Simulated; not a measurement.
# C17H6N2: results and run times by method

C17H6N2 has 25 atoms, and is taken here with a charge of +1 and with spin multiplicity 2. A run at the HSE06-D4/def2-TZVP level (625 basis functions) needed 99 s, on 8 threads of an Arm Neoverse V1, building on an earlier run.

Neighbour distances: C–N 1.18 to 1.46 Å, C–C 1.25 to 1.36 Å, C–H 1.10 to 1.11 Å. Single points, computed with an electronic-structure code. Settings: def2-TZVP (625 functions); unrestricted; no search from other starts; density fitting. Each run used 8 threads of an Arm Neoverse V1.

| Method | Energy (hartree) | Wall time | Notes |
| --- | --- | --- | --- |
| PBE-D4 | −759.63860 | 16 s | started from an earlier run |
| HSE06-D4 | −759.56404 | 99 s | started from an earlier run |
| PBE0-D4 | −759.59924 | 72 s |  |

No ratio to PBE-D4 is drawn for HSE06-D4 or PBE0-D4, because of different settings or a start from an earlier run. ⟨S²⟩ of the unrestricted determinant reaches 1.00, against 0.75 for a pure spin state.

The HSE06-D4 run was launched with `dft run in.yaml --threads 8 --pin off --events-out ev --progress --plain --max-ram 19148MiB`.

Each time is the wall time of a single run on a shared host, where other jobs can slow it. The program was a development build of December 2026, and later builds may differ in speed. The results hold for the settings shown, and need not be converged.
